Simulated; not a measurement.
# What PBE and PBE0 cost for Pb4O4

Pb4O4 has 8 atoms, and is taken here as neutral and with spin multiplicity 3, which need not be its ground state. A run at the PBE0-D4/def2-SVP level (160 basis functions) took 27 s, on 4 threads of an Arm Neoverse V2. Every run below took under a minute.

Neighbour distances: Pb–Pb 3.41 Å, Pb–O 2.24 Å. Single points, run with an electronic-structure code. Settings: def2-SVP (160 functions); unrestricted; no search from other starts; core potential. Each run used 4 threads of an Arm Neoverse V2.
- PBE-D4 (started from an earlier run): 23 s; energy −1072.13031 hartree
- r²SCAN-D4 (started from an earlier run): 48 s; energy −1072.50380 hartree
- PBE0-D4: 27 s; energy −1071.94618 hartree

No ratio to PBE-D4 is drawn for r²SCAN-D4 or PBE0-D4, because of different settings or a start from an earlier run.

The PBE0-D4 run was launched with `dft run in.yaml --threads 4 --pin off --events-out ev --progress --plain --max-ram 4787MiB`.

Times are wall-clock times, each measured once on a host shared with other jobs, which makes it rough. The program was a development build of December 2026, and later builds may differ in speed. The results hold for the settings shown, and need not be converged.
